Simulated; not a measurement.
# What PBE and CCSD(T) cost for AlH2O

AlH2O has 4 atoms, and is taken here as neutral and with spin multiplicity 4, which need not be its ground state. A run at the CCSD(T)/def2-QZVPP level (187 basis functions) finished in 3.0 min, on 4 threads of an Arm Neoverse V2. Every run below took under five minutes.

Neighbour distances: Al–O 1.70 Å, Al–H 1.61 Å, O–H 0.96 Å. Single points, run with an electronic-structure code. Settings: unrestricted.

| Method | Basis | Energy (hartree) | Correlation energy (hartree) | Dipole (D) | Wall time | Hardware | Notes |
| --- | --- | --- | --- | --- | --- | --- | --- |
| PBE | cc-pVDZ (42 functions) | −318.42907 | – | – | 5.5 s | 1 thread, AMD EPYC |  |
| B97M-V | cc-pVDZ (42 functions) | −318.55435 | – | – | 24 s | 1 thread, AMD EPYC |  |
| r²SCAN | cc-pVDZ (42 functions) | −318.58795 | – | 2.73 | 5.5 s | 1 thread, AMD EPYC | also forces |
| HF | cc-pVDZ (42 functions) | −317.76688 | – | – | 1.9 s | 1 thread, AMD EPYC |  |
| B3LYP | cc-pVDZ (42 functions) | −318.66163 | – | – | 2.4 s | 1 thread, AMD EPYC |  |
| BHLYP | cc-pVDZ (42 functions) | −318.59641 | – | – | 2.9 s | 1 thread, AMD EPYC |  |
| ωB97M-V | cc-pVDZ (42 functions) | −318.57803 | – | 2.66 | 9.0 s | 1 thread, AMD EPYC | also forces |
| B2PLYP | cc-pVDZ (42 functions) | −318.45057 | – | – | 3.5 s | 1 thread, AMD EPYC | 6 frozen orbitals |
| RPA@PBE | cc-pVDZ (42 functions) | −318.13647 | −0.40608 | – | 10 s | 1 thread, AMD EPYC | 6 frozen orbitals |
| CCSD(T) | def2-TZVPP (101 functions) | −318.11850 | −0.30341 | – | 8.5 s | 1 × NVIDIA H100 + 2 threads, AMD EPYC 7R13 (Zen 3) | 6 frozen orbitals |
| CCSD(T) | def2-QZVPP (187 functions) | −318.15332 | −0.32545 | – | 3.0 min | 4 threads, Arm Neoverse V2 | 6 frozen orbitals |
| CCSDT(Q) | cc-pVDZ (42 functions) | −318.00773 | −0.24433 | – | 59 s | 1 thread, AMD EPYC | 6 frozen orbitals |

No ratio to PBE/cc-pVDZ is drawn for the higher levels, because of different hardware or settings or searches for a lower state. Some correlated runs don't start from the lowest Hartree–Fock determinant. The T1 diagnostic reaches 0.069, so coupled cluster is less dependable here than usual.

The CCSD(T)/def2-QZVPP run was launched with `dft run in.yaml --threads 4 --pin off --events-out ev --progress --plain --max-ram 9574MiB`.

Each time is the wall time of a single run on a shared host, where other jobs can slow it. Other jobs may have used the GPU too. The program was a development build of December 2026, and later builds may differ in speed. Unless noted, its times include a search for a lower state from other starts. Results belong to these settings; their convergence is not shown here.
